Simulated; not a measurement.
# C2H3AuFN: results and run times by method

C2H3AuFN has 8 atoms, and is taken here with a charge of −1 and with spin multiplicity 2. A run at the PBE0-D4/def2-TZVPD level (221 basis functions) took 22 s, on 4 threads of an Arm Neoverse V2, building on an earlier run. Every run below took under a minute.

Neighbour distances include: Au–F 1.92 Å, Au–N 1.94 Å, C–N 1.15 Å, C–C 1.45 Å. Single points, run with an electronic-structure code. Settings: def2-TZVPD (221 functions); unrestricted; no search from other starts; core potential; started from an earlier run. Each one ran with 4 threads of an Arm Neoverse V2.
- PBE-D4: 22 s; energy −368.25070 hartree
- r²SCAN-D4: 45 s; energy −368.39815 hartree
- PBE0-D4: 22 s; energy −368.19634 hartree

No ratio to PBE-D4 is drawn for r²SCAN-D4 or PBE0-D4, because of a start from an earlier run. The highest filled level lies above zero in at least one run, where the extra charge is then held only by the finite basis.

The PBE0-D4 run was launched with `dft run in.yaml --threads 4 --pin off --events-out ev --progress --plain --max-ram 3916MiB`.

Each time is the wall time of a single run on a shared host, where other jobs can slow it. The program was a development build of December 2026, and later builds may differ in speed. The results hold for the settings shown, and need not be converged.
